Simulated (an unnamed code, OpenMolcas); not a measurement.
Timings for CHO: PBE and more

CHO has 3 atoms, and is taken here with a charge of +2 and with spin multiplicity 2.

Neighbour distances: C–O 1.09 Å, C–H 1.10 Å. Single points, computed with OpenMolcas 26.06. Settings: STO-3G (11 functions). Each run used 1 thread of an Arm Neoverse V1.

Method   Energy (hartree)  Wall time  Notes
PBE      −110.87537        7.5 s      unrestricted
SVWN5    −110.09142        5.7 s      unrestricted
r²SCAN   −110.95616        8.1 s      unrestricted
HF       −110.53950        1.9 s      unrestricted
B3LYP    −110.98843        6.9 s      unrestricted
M06-2X   −111.00402        9.9 s      unrestricted
PBE0     −110.89112        6.3 s      unrestricted
CCSD(T)  −110.64341        2.7 s      2 frozen orbitals; restricted open-shell

On like hardware and at like settings, r²SCAN took about 1.1 times as long as PBE, and PBE0 about 0.84 times. A ratio under one can come from fewer iterations or a quieter host. No ratio to PBE is drawn for CCSD(T), since the runs differ in settings.

Another geometry was used too. Neighbour distances: C–O 1.10 Å, C–H 1.10 Å. Single point with forces, run with the unnamed code. Settings: def2-TZVPP (76 functions); unrestricted; B2PLYP (2 frozen orbitals). Result: energy −112.53779 hartree.

A busy host probably lengthened the run of B2PLYP.

The B2PLYP/def2-TZVPP run was launched with:
    dft run in.yaml --threads 2 --pin off --events-out ev --progress --plain --max-ram 22528MiB --backend cpu

Each time is the wall time of a single run on a host shared with other jobs, which makes it rough. The unnamed code was a development build of December 2026. Results belong to these settings; their convergence is not shown here.
